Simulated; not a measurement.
# How long does CCSD(T) take for CH6MgSi?

CH6MgSi has 9 atoms, and is taken here as neutral and with spin multiplicity 1. A run at the CCSD(T)/def2-TZVPP level (189 basis functions) took 63 s, on 2 threads of an Arm Neoverse V1. Every run below took under five minutes.

Neighbour distances: Mg–C 2.11 Å, Si–H 1.53 Å, Mg–H 1.70 Å, C–H 1.09 to 1.10 Å. No bond of normal length joins CH4Mg and SiH2, which come within 2.12 Å. Single points, run with an electronic-structure code. Settings: def2-TZVPP (189 functions). Each run used 2 threads of an Arm Neoverse V1.

| Method | Energy (hartree) | Correlation energy (hartree) | HOMO–LUMO gap (eV) | Wall time | Notes |
| --- | --- | --- | --- | --- | --- |
| PBE-D4 | −530.87239 | – | – | 2.2 s |  |
| r²SCAN-D4 | −531.12174 | – | – | 4.7 s |  |
| B3LYP-D4 | −531.26983 | – | – | 2.6 s |  |
| PBE0-D4 | −530.92639 | – | 4.14 | 3.1 s |  |
| ωB97M-V | −531.13553 | – | – | 10 s |  |
| CCSD(T) | −530.40555 | −0.59105 | – | 63 s | 7 frozen orbitals |

With matching settings and hardware, r²SCAN-D4 took about 2.1 times as long as PBE-D4, ωB97M-V about 4.5 times and CCSD(T) about 28 times.

The CCSD(T) run was launched with `dft run in.yaml --threads 2 --pin off --events-out ev --progress --plain --max-ram 4352MiB`.

Times are wall-clock times, each measured once on a shared host, where other jobs can slow it. The program was a development build of December 2026, and later builds may differ in speed. Unless noted, its times include a search for a lower state from other starts. The results hold for the settings shown, and need not be converged.
